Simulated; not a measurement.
# CH3BOS at 8 levels of theory: results, times and hardware

CH3BOS has 7 atoms, and is taken here with a charge of +1 and with spin multiplicity 2. A run at the CCSD(T)/def2-TZVPP level (177 basis functions) finished in 2.2 min, on 2 threads of an Arm Neoverse V2.

Neighbour distances include: B–S 1.77 Å, C–O 1.50 Å, B–O 1.34 Å, B–C 1.51 Å. Single points, computed with an electronic-structure code. Settings: unrestricted. Hardware for each run: 2 threads of an Arm Neoverse V2.

| Method | Basis | Energy (hartree) | Correlation energy (hartree) | Wall time | Notes |
| --- | --- | --- | --- | --- | --- |
| PBE-D4 | def2-TZVPP (177 functions) | −537.55829 | – | 8.5 s |  |
| r²SCAN-D4 | def2-TZVPP (177 functions) | −537.78693 | – | 25 s |  |
| B3LYP-D4 | def2-TZVPP (177 functions) | −537.91421 | – | 21 s |  |
| PBE0-D4 | def2-TZVPP (177 functions) | −537.58523 | – | 19 s |  |
| ωB97M-V | def2-TZVPP (177 functions) | −537.80427 | – | 39 s |  |
| B2PLYP | def2-TZVPP (177 functions) | −537.64610 | – | 20 s | 8 frozen orbitals |
| MP2 | def2-QZVPP (331 functions) | −537.11990 | −0.67935 | 41 s | 8 frozen orbitals |
| CCSD(T) | def2-TZVPP (177 functions) | −537.12143 | −0.69827 | 2.2 min | 8 frozen orbitals |

No ratio to PBE-D4/def2-TZVPP is drawn for the higher levels, because of different settings or searches for a lower state.

The CCSD(T)/def2-TZVPP run was launched with `dft run in.yaml --threads 2 --pin off --events-out ev --progress --plain --max-ram 4352MiB`.

Each time is the wall time of a single run on a shared host, where other jobs can slow it. The times of the program are those of a development build of December 2026. Unless noted, its times include a search for a lower state from other starts. Results belong to these settings; their convergence is not shown here.
